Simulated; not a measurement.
# Timings for BGeSiH6F: HF and r²SCAN

BGeSiH6F (SMILES B[SiH2][GeH2][F]) has 10 atoms, and is taken here as neutral and with spin multiplicity 1. A run at the r²SCAN-D4/def2-SVP level (108 basis functions) finished in 2.3 s, on 2 threads of an Arm Neoverse V2. Every run below took under ten seconds.

Neighbour distances include: Ge–Si 2.39 Å, Ge–F 1.79 Å, B–Si 1.94 Å, Ge–H 1.53 Å. Single points, computed with an electronic-structure code. Hardware for each run: 2 threads of an Arm Neoverse V2.
- r²SCAN-D4 (def2-SVP, 108 functions; no search from other starts): 2.3 s; energy −2494.22836 hartree, HOMO–LUMO gap 3.87 eV
- HF (STO-3G, 43 functions): 0.20 s; energy −2463.25100 hartree

No ratio is drawn from the two times, since the runs differ in settings.

The r²SCAN-D4/def2-SVP run was launched with `dft run input.yaml --threads 2 --pin off --max-ram 5220MiB --events-out events.jsonl --progress --plain --runs-dir runs`.

Each time is the wall time of a single run on a host shared with other jobs, which makes it rough. The times of the program are those of a development build of December 2026. Unless noted, its times include a search for a lower state from other starts. Results belong to these settings; their convergence is not shown here.
